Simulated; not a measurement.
# The cost of calculations on C3H3S

C3H3S has 7 atoms, and is taken here with a charge of −1 and with spin multiplicity 1. A run at the CCSD(T)/def2-TZVPPD level (213 basis functions) took 85 s, on 2 threads of an Intel Xeon Platinum 8175M (Skylake). Every run below took under five minutes.

Neighbour distances: C–S 1.83 Å, C–C 1.21 to 1.45 Å, C–H 1.06 to 1.10 Å. Single points, run with an electronic-structure code. Settings: def2-TZVPPD (213 functions). Each one ran with 2 threads of an Intel Xeon Platinum 8175M (Skylake).

| Method | Energy (hartree) | Correlation energy (hartree) | HOMO–LUMO gap (eV) | Wall time | Notes |
| --- | --- | --- | --- | --- | --- |
| PBE-D4 | −514.01159 | – | – | 3.7 s |  |
| r²SCAN-D4 | −514.23049 | – | – | 6.0 s |  |
| B3LYP-D4 | −514.36495 | – | – | 6.0 s |  |
| PBE0-D4 | −514.04965 | – | 3.96 | 6.0 s |  |
| ωB97M-V | −514.26121 | – | – | 14 s |  |
| CCSD(T) | −513.60149 | −0.72324 | – | 85 s | 8 frozen orbitals |

With matching settings and hardware, r²SCAN-D4 took about 1.6 times as long as PBE-D4, ωB97M-V about 3.8 times and CCSD(T) about 23 times.

The CCSD(T) run was launched with `dft run in.yaml --threads 2 --pin off --events-out ev --progress --plain --max-ram 4352MiB`.

Each time is the wall time of a single run on a host shared with other jobs, which makes it rough. The program was a development build of December 2026, and later builds may differ in speed. Unless noted, its times include a search for a lower state from other starts. Results belong to these settings; their convergence is not shown here.
